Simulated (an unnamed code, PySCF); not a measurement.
# C2H9FN2Si2

C2H9FN2Si2 (SMILES N[Si]1(F)CCN[SiH2]1) has 16 atoms, and is taken here as neutral and with spin multiplicity 1.

Neighbour distances include: Si–Si 2.28 Å, Si–F 1.63 Å, Si–N 1.72 Å, Si–C 1.92 Å. Single points, run with the unnamed code. Hardware for each run: 4 threads of an Arm Neoverse V1.

| Method | Basis | Energy (hartree) | Wall time | Notes |
| --- | --- | --- | --- | --- |
| r²SCAN-D4 | def2-SVP (151 functions) | −869.45995 | 2.2 s | no search from other starts |
| HF | STO-3G (52 functions) | −856.86465 | 0.22 s |  |

No cost ratio is given, since the runs differ in settings.

Another geometry was used too. Neighbour distances include: Si–Si 2.29 Å, Si–F 1.63 Å, Si–N 1.72 Å, Si–C 1.91 Å. NMR calculation with field gradients and fields on a grid, computed with PySCF 2.14.0 (with in-house routines). Settings: pcSseg-1 (178 functions); density fitting; PBE0. Result: mean C shielding 153.1 ppm, mean H shielding 29.66 ppm, HOMO–LUMO gap 6.67 eV.

The r²SCAN-D4/def2-SVP run was launched with `dft run input.yaml --threads 4 --pin off --max-ram 7830MiB --events-out events.jsonl --progress --plain --runs-dir runs`.

Times are wall-clock times, each measured once on a host shared with other jobs, which makes it rough. The times of the unnamed code are those of a development build of December 2026. Unless noted, its times include a search for a lower state from other starts. The results hold for the settings shown, and need not be converged.
